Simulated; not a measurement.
# The cost of calculations on Mg3Si

Mg3Si has 4 atoms, and is taken here as neutral and with spin multiplicity 3, which need not be its ground state. A run at the CCSD(T)/def2-TZVPP level (138 basis functions) finished in 1.8 min, on 4 threads of an Intel Xeon at 2.5 GHz, building on an earlier run. Every run below took under five minutes.

Neighbour distances: Mg–Si 2.51 to 2.63 Å, Mg–Mg 3.06 to 3.44 Å. Single points, computed with an electronic-structure code. Settings: unrestricted; no search from other starts. Hardware for each run: 4 threads of an Intel Xeon at 2.5 GHz.

| Method | Basis | Energy (hartree) | Correlation energy (hartree) | Wall time | Notes |
| --- | --- | --- | --- | --- | --- |
| PBE-D4 | def2-TZVP (133 functions) | −889.17738 | – | 3.6 s | started from an earlier run |
| revPBE-D4 | def2-TZVP (133 functions) | −889.50530 | – | 3.9 s | started from an earlier run |
| r²SCAN-D4 | def2-TZVP (133 functions) | −889.57452 | – | 9.0 s | started from an earlier run |
| HF | STO-3G (36 functions) | −876.59549 | – | 0.50 s |  |
| LC-ωPBE | def2-TZVP (133 functions) | −889.31888 | – | 9.5 s | started from an earlier run |
| PBE0-D4 | def2-TZVP (133 functions) | −889.24969 | – | 8.0 s | started from an earlier run |
| ωB97X-V | def2-TZVP (133 functions) | −889.49381 | – | 27 s | started from an earlier run |
| MP2 | def2-TZVP (133 functions) | −888.36665 | −0.65810 | 3.9 s | 8 frozen orbitals; started from an earlier run |
| RPA@PBE | def2-TZVP (133 functions) | −888.76478 | −1.09940 | 4.8 s | 8 frozen orbitals; started from an earlier run |
| CCSD(T) | def2-TZVPP (138 functions) | −888.44325 | −0.73464 | 1.8 min | 8 frozen orbitals; started from an earlier run |

No ratio to PBE-D4/def2-TZVP is drawn for the higher levels, because of different settings or a start from an earlier run. ⟨S²⟩ of the unrestricted determinant reaches 2.68, against 2.00 for a pure spin state. The T1 diagnostic reaches 0.053, so coupled cluster is less dependable here than usual.

The CCSD(T)/def2-TZVPP run was launched with `dft run in.yaml --threads 4 --pin off --events-out ev --progress --plain --max-ram 3916MiB`.

Times are wall-clock times, each measured once on a shared host, where other jobs can slow it. The program was a development build of December 2026, and later builds may differ in speed. The results hold for the settings shown, and need not be converged.
